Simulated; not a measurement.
The cost of calculations on ScO3

ScO3 has 4 atoms, and is taken here with a charge of +1 and with spin multiplicity 1. A run at the PBE0-D4/def2-TZVP level (138 basis functions) needed 1.4 s, on 4 threads of an Arm Neoverse V1, building on an earlier run. Every run below took under ten seconds.

Neighbour distances: Sc–O 1.88 to 1.96 Å, O–O 1.46 Å. Single points, run with an electronic-structure code. Settings: def2-TZVP (138 functions); no search from other starts; started from an earlier run. Hardware for each run: 4 threads of an Arm Neoverse V1.

Method   Energy (hartree)  HOMO–LUMO gap (eV)  Wall time
PBE-D4   −985.69531        3.24                1.2 s
PBE0-D4  −985.68150        5.69                1.4 s

No cost ratio is given, because of a start from an earlier run.

The PBE0-D4 run was launched with:
    dft run in.yaml --threads 4 --pin off --events-out ev --progress --plain --max-ram 3916MiB

Each time is the wall time of a single run on a host shared with other jobs, which makes it rough. The program was a development build of December 2026, and later builds may differ in speed. Results belong to these settings; their convergence is not shown here.
